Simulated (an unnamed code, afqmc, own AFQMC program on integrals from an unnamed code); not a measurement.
# Timings for C4H11AlS: PBE, CCSD(T) and more

C4H11AlS has 17 atoms, and is taken here as neutral and with spin multiplicity 1. A run at the CCSD(T)/def2-TZVPP level (362 basis functions) needed 28 s in the unnamed code, on one NVIDIA H100 GPU and 1 thread of an AMD EPYC 7R13 (Zen 3).

Neighbour distances include: Al–S 2.20 Å, Al–C 1.97 Å, C–C 1.53 Å, S–H 1.35 Å. Single points, computed with the unnamed code. Each one ran with one NVIDIA H100 GPU and 1 thread of an AMD EPYC 7R13 (Zen 3).

| Method | Basis | Energy (hartree) | Correlation energy (hartree) | Wall time | Notes |
| --- | --- | --- | --- | --- | --- |
| PBE | def2-TZVP (264 functions) | −799.25664 | – | 7.0 s | unrestricted |
| r²SCAN | def2-TZVP (264 functions) | −799.64255 | – | 6.5 s | unrestricted |
| HF | def2-SVP (147 functions) | −797.06521 | – | 2.9 s | unrestricted |
| B3LYP | def2-TZVP (264 functions) | −799.85071 | – | 6.0 s | unrestricted |
| PBE0 | def2-TZVP (264 functions) | −799.34623 | – | 8.5 s | unrestricted |
| ωB97M-V | def2-TZVP (264 functions) | −799.65846 | – | 14 s | unrestricted |
| B2PLYP | def2-TZVP (264 functions) | −799.38652 | – | 7.0 s | 14 frozen orbitals; unrestricted |
| MP2 | def2-QZVPP (698 functions) | −798.51444 | −1.03137 | 11 s | 14 frozen orbitals |
| CCSD(T) | def2-TZVPP (362 functions) | −798.53934 | −1.08184 | 28 s | 14 frozen orbitals |

No ratio to PBE/def2-TZVP is drawn for the higher levels, because of different settings or searches for a lower state.

The geometry is the same as above. Single point, run with afqmc (an in-house AFQMC program). Settings: def2-SVP (147 functions); 36 correlated electrons; integrals made beforehand. AFQMC/CISD (phaseless, with the CISD trial state; statistical error 0.93 millihartree) result: energy −797.94705 hartree.

The CCSD(T)/def2-TZVPP run was launched with `dft run in.yaml --threads 1 --pin off --events-out ev --progress --plain --max-ram 16896MiB --backend cuda --devices 0, --max-vram 18GiB`.

Times are wall-clock times, each measured once on a shared host, where other jobs can slow it. Other jobs may have used the GPU too. The unnamed code was a development build of December 2026, and later builds may differ in speed. Unless noted, its times include a search for a lower state from other starts. Results belong to these settings; their convergence is not shown here.
